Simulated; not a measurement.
# What PBE and PBE0 cost for NbSi3H9SeO3

NbSi3H9SeO3 has 17 atoms, and is taken here with a charge of −1 and with spin multiplicity 2. A run at the PBE0-D4/def2-SVP level (204 basis functions) finished in 28 s, on 4 threads of an Arm Neoverse V2. Every run below took under a minute.

Neighbour distances: Nb–Se 2.31 Å, Nb–O 1.89 Å, Si–O 1.70 Å, Si–H 1.50 Å. Single points, computed with an electronic-structure code. Settings: def2-SVP (204 functions); unrestricted; no search from other starts; core potential. Hardware for each run: 4 threads of an Arm Neoverse V2.
- PBE-D4 (started from an earlier run): 21 s; energy −3556.66023 hartree
- revPBE-D4 (started from an earlier run): 20 s; energy −3557.31510 hartree
- PBE0-D4: 28 s; energy −3556.78759 hartree

No ratio to PBE-D4 is drawn for PBE0-D4, since the runs differ in settings. The highest filled level lies above zero in at least one run, where the extra charge is then held only by the finite basis.

The PBE0-D4 run was launched with `dft run in.yaml --threads 4 --pin off --events-out ev --progress --plain --max-ram 4787MiB`.

Times are wall-clock times, each measured once on a host shared with other jobs, which makes it rough. The program was a development build of December 2026, and later builds may differ in speed. Results belong to these settings; their convergence is not shown here.
